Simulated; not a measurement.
# Timings for MgC64: r²SCAN and HSE06

The system is a supercell of composition MgC64. A run at the HSE06 level (65 atoms, 1×1×1 shifted k mesh) finished in 91 s, on 7 threads of an Arm Neoverse V2. Every run below took under five minutes.

Cell: 65 atoms, edges of 7.108 Å, angles of 90°, 5.52 Å³ per atom. Single points with forces, populations and analysis of states, computed with an electronic-structure code. Settings: a 1×1×1 shifted k mesh; no spin polarisation; symmetry off. Each one ran with 7 threads of an Arm Neoverse V2.
- r²SCAN (plane waves to 500 eV with PAW): 22 s; gap 1.80 eV, largest force 0.292 eV/Å
- HSE06 (plane waves to 420 eV with PAW): 91 s; largest force 0.262 eV/Å

No cost ratio is given, since the runs differ in settings. At one k point in this cell, the results of HSE06 may be off.

The HSE06 run was launched with `dft run in.yaml --threads 7 --pin off --max-ram 13300MiB --runs-dir r --events-out ev --progress --plain`.

Each time is the wall time of a single run on a shared host, where other jobs can slow it. The program was a development build of December 2026, and later builds may differ in speed. Gaps lie between the cell's highest filled and lowest empty level on the k mesh. The 1×1×1 mesh is coarse, and a denser one would cost more. The results hold for the settings shown, and need not be converged.
